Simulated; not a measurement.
# What r²SCAN and HSE06 cost for Ga47AlO72

The system is a supercell of composition Ga47AlO72 with a charge of +1 per cell. A run at the HSE06 level (120 atoms, 1×1×1 shifted k mesh) took 2.2 min, on one NVIDIA GB200 GPU and 8 threads of an Arm Neoverse V2. Every run below took under five minutes.

Cell: 120 atoms, edges of 12.277, 9.142 and 11.621 Å, angles of 90°, 103.7° and 90°, 10.56 Å³ per atom. Single points with forces, populations and analysis of states, run with an electronic-structure code. Settings: a 1×1×1 shifted k mesh; spin-polarised; symmetry off. Each one ran with one NVIDIA GB200 GPU and 8 threads of an Arm Neoverse V2.

| Method | Basis | Gap (eV) | Largest force (eV/Å) | Net moment (μB) | Wall time |
| --- | --- | --- | --- | --- | --- |
| r²SCAN | PAW, 500 eV | 0.06 | 0.121 | 0.98 | 9.2 s |
| HSE06 | PAW, 420 eV | 0.21 | 0.226 | 1.00 | 2.2 min |

No cost ratio is given, since the runs differ in settings. At one k point in this cell, the results of HSE06 may be off.

The HSE06 run was launched with `dft run in.yaml --threads 8 --pin off --max-ram 118750MiB --runs-dir r --events-out ev --progress --plain --backend cuda --devices 0, --max-vram 170GiB`.

Times are wall-clock times, each measured once on a host shared with other jobs, which makes it rough. Other jobs may have used the GPU too. The program was a development build of December 2026, and later builds may differ in speed. With spin, its times can include a search for a lower state. Gaps lie between the cell's highest filled and lowest empty level on the k mesh. Results belong to these settings; their convergence is not shown here.
